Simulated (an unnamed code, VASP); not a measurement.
# How long does r²SCAN take for Ni2O2?

The system is a wire of composition Ni2O2. A relaxation of the atoms and part of the cell at the r²SCAN level (4 atoms, 1×1×17 k mesh) finished in 3.9 min in the unnamed code, on 2 threads of an Arm Neoverse V1.

Starting cell: 4 atoms, edges of 11.000, 9.300 and 3.770 Å, angles of 90°. Relaxation of the atoms and part of the cell, computed with the unnamed code. Further output: populations and fields on a grid. Settings: plane waves to 500 eV with PAW; a 1×1×17 k mesh; spin-polarised. r²SCAN took 3.9 min on 2 threads of an Arm Neoverse V1. Result: gap 0.22 eV, net moment 4.00 μB.

Another structure of this composition: 4 atoms, edges of 11.000, 9.300 and 3.480 Å, angles of 90°. Single point with forces, stress and populations, computed with VASP 6.6.1. Settings: plane waves to 520 eV with PAW (Ni, O); a 1×1×17 k mesh; spin-polarised; PBE. Result: no gap, largest force 0.022 eV/Å, net moment 0.03 μB.

A busy host probably lengthened the run of PBE.

The r²SCAN run was launched with `dft run input.yaml --threads 2 --pin off --max-ram 5120MiB --backend cpu --events-out ev --progress --plain --runs-dir out`.

Each time is the wall time of a single run on a host shared with other jobs, which makes it rough. The unnamed code was a development build of December 2026, and later builds may differ in speed. With spin, its times can include a search for a lower state. Gaps lie between the cell's highest filled and lowest empty level on the k mesh. The 1×1×17 mesh is coarse, and a denser one would cost more. Some runs may not have reached the lowest state. Results belong to these settings; their convergence is not shown here.
